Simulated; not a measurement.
# C3H5FSi: results and run times by method

C3H5FSi (SMILES FC#CC[SiH3]) has 10 atoms, and is taken here as neutral and with spin multiplicity 1. A run at the CCSD(T)/def2-SVP level (99 basis functions) finished in 20 s, on 2 threads of an Intel Xeon at 2.5 GHz (Skylake/Cascade Lake).

Neighbour distances include: Si–C 1.91 Å, C–F 1.28 Å, C–C 1.21 to 1.46 Å, Si–H 1.49 Å. Single points, run with an electronic-structure code. Hardware for each run: 2 threads of an Intel Xeon at 2.5 GHz (Skylake/Cascade Lake).

| Method | Basis | Energy (hartree) | Correlation energy (hartree) | Wall time | Notes |
| --- | --- | --- | --- | --- | --- |
| MP2 | def2-TZVPP (236 functions) | −505.72627 | −0.84320 | 18 s | 9 frozen orbitals |
| CCSD(T) | def2-SVP (99 functions) | −505.26694 | −0.74008 | 20 s | 9 frozen orbitals |

No ratio is drawn from the two times, since the runs differ in settings.

Another geometry was used too. Neighbour distances include: Si–C 1.92 Å, C–F 1.30 Å, C–C 1.20 to 1.44 Å, Si–H 1.46 Å. Single point, run with an electronic-structure code. Settings: def2-SVP (99 functions); no search from other starts. r²SCAN-D4 took 4.7 s on 2 threads of an Intel Xeon at 2.5 GHz (Skylake/Cascade Lake). Result: energy −506.15610 hartree, HOMO–LUMO gap 6.75 eV.

The CCSD(T)/def2-SVP run was launched with `dft run input.yaml --threads 2 --pin off --max-ram 5220MiB --events-out events.jsonl --progress --plain --runs-dir runs`.

Times are wall-clock times, each measured once on a host shared with other jobs, which makes it rough. The program was a development build of December 2026, and later builds may differ in speed. Unless noted, its times include a search for a lower state from other starts. The results hold for the settings shown, and need not be converged.
